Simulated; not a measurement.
# What r²SCAN and CCSD(T) cost for C4H4Cl3NO

C4H4Cl3NO (SMILES N=C(C=O)CC(Cl)(Cl)Cl) has 13 atoms, and is taken here as neutral and with spin multiplicity 1. A run at the CCSD(T)/def2-SVP level (158 basis functions) took 68 s, on 4 threads of an Arm Neoverse V1. Every run below took under five minutes.

Neighbour distances include: C–Cl 1.79 to 1.80 Å, C–O 1.21 Å, C–N 1.28 Å, C–C 1.51 to 1.52 Å. Single points, run with an electronic-structure code. Each one ran with 4 threads of an Arm Neoverse V1.

| Method | Basis | Energy (hartree) | Correlation energy (hartree) | Wall time | Notes |
| --- | --- | --- | --- | --- | --- |
| MP2 | def2-TZVPP (368 functions) | −1663.35431 | −1.64836 | 19 s | 21 frozen orbitals |
| CCSD(T) | def2-SVP (158 functions) | −1662.29769 | −1.39485 | 68 s | 21 frozen orbitals |

No ratio is drawn from the two times, since the runs differ in settings.

Another geometry was used too. Neighbour distances include: C–Cl 1.78 to 1.79 Å, C–O 1.20 Å, C–N 1.26 Å, C–C 1.51 to 1.52 Å. Single point, run with an electronic-structure code. Settings: def2-SVP (158 functions); no search from other starts. r²SCAN-D4 took 3.6 s on 4 threads of an Arm Neoverse V1. Result: energy −1664.47929 hartree.

The CCSD(T)/def2-SVP run was launched with `dft run input.yaml --threads 4 --pin off --max-ram 7830MiB --events-out events.jsonl --progress --plain --runs-dir runs`.

Each time is the wall time of a single run on a shared host, where other jobs can slow it. The program was a development build of December 2026, and later builds may differ in speed. Unless noted, its times include a search for a lower state from other starts. The results hold for the settings shown, and need not be converged.
